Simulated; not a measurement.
# How long does PBE0 take for In14P14H34?

In14P14H34 has 62 atoms, and is taken here as neutral and with spin multiplicity 3, which need not be its ground state. A run at the PBE0-D4/def2-TZVP level (1422 basis functions) finished in 71 s, on one NVIDIA H100 GPU and 11 threads of an AMD EPYC 7R13 (Zen 3). Every run below took under five minutes.

Neighbour distances: In–P 2.54 to 2.68 Å, In–H 1.74 to 1.75 Å, P–H 1.43 Å. Single points, computed with an electronic-structure code. Settings: def2-TZVP (1422 functions); unrestricted; no search from other starts; density fitting; core potential. Hardware for each run: one NVIDIA H100 GPU and 11 threads of an AMD EPYC 7R13 (Zen 3).

| Method | Energy (hartree) | Wall time | Notes |
| --- | --- | --- | --- |
| PBE-D4 | −7459.84259 | 25 s | started from an earlier run |
| PBE0-D4 | −7460.26112 | 71 s |  |

No ratio is drawn from the two times, since the runs differ in settings.

The PBE0-D4 run was launched with `dft run in.yaml --threads 11 --pin off --events-out ev --progress --plain --max-ram 166912MiB --backend cuda --devices 0, --max-vram 75GiB`.

Times are wall-clock times, each measured once on a host shared with other jobs, which makes it rough. The program was a development build of December 2026, and later builds may differ in speed. Results belong to these settings; their convergence is not shown here.
